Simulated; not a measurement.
# How long does CCSD(T) take for C2H6MgO2?

C2H6MgO2 (SMILES C[O][Mg][O]C) has 11 atoms, and is taken here as neutral and with spin multiplicity 1. A run at the CCSD(T)/def2-TZVPP level (240 basis functions) finished in 3.1 min, on 4 threads of an Arm Neoverse V2. Every run below took under five minutes.

Neighbour distances: Mg–O 1.76 Å, C–O 1.38 Å, C–H 1.10 Å. Single points, computed with an electronic-structure code. Each one ran with 4 threads of an Arm Neoverse V2.

| Method | Basis | Energy (hartree) | Correlation energy (hartree) | HOMO–LUMO gap (eV) | Wall time | Notes |
| --- | --- | --- | --- | --- | --- | --- |
| LDA | def2-TZVPP (240 functions) | −427.71680 | – | 3.74 | 1.4 s |  |
| BLYP-D4 | def2-TZVPP (240 functions) | −430.45328 | – | 3.70 | 1.6 s |  |
| B97M-V | def2-TZVPP (240 functions) | −430.40625 | – | 4.18 | 7.0 s |  |
| r²SCAN-D4 | def2-TZVPP (240 functions) | −430.35091 | – | 4.58 | 3.4 s | also forces |
| HSE06-D4 | def2-TZVPP (240 functions) | −430.11844 | – | 5.27 | 2.2 s |  |
| PBE0-D4 | def2-TZVPP (240 functions) | −430.13617 | – | 6.03 | 2.0 s |  |
| r²SCAN0-D4 | def2-TZVPP (240 functions) | −430.31491 | – | 6.56 | 3.6 s |  |
| B2PLYP | def2-TZVPP (240 functions) | −430.26647 | – | – | 3.7 s | 5 frozen orbitals |
| MP2 | def2-QZVPP (471 functions) | −429.87051 | −1.13098 | – | 16 s | 5 frozen orbitals |
| RPA@PBE | def2-TZVPP (240 functions) | −430.28565 | −1.61883 | – | 5.5 s | 5 frozen orbitals |
| CCSD(T) | def2-TZVPP (240 functions) | −429.81058 | −1.09292 | – | 3.1 min | 5 frozen orbitals |

At the same numerical settings on the same kind of machine, B2PLYP/def2-TZVPP took about 2.7 times as long as LDA/def2-TZVPP, RPA@PBE/def2-TZVPP about 4.0 times and CCSD(T)/def2-TZVPP about 130 times. No ratio to LDA/def2-TZVPP is drawn for r²SCAN-D4/def2-TZVPP or MP2/def2-QZVPP, since the runs differ in settings.

The CCSD(T)/def2-TZVPP run was launched with `dft run in.yaml --threads 4 --pin off --events-out ev --progress --plain --max-ram 10444MiB`.

Each time is the wall time of a single run on a shared host, where other jobs can slow it. The program was a development build of December 2026, and later builds may differ in speed. Unless noted, its times include a search for a lower state from other starts. The results hold for the settings shown, and need not be converged.
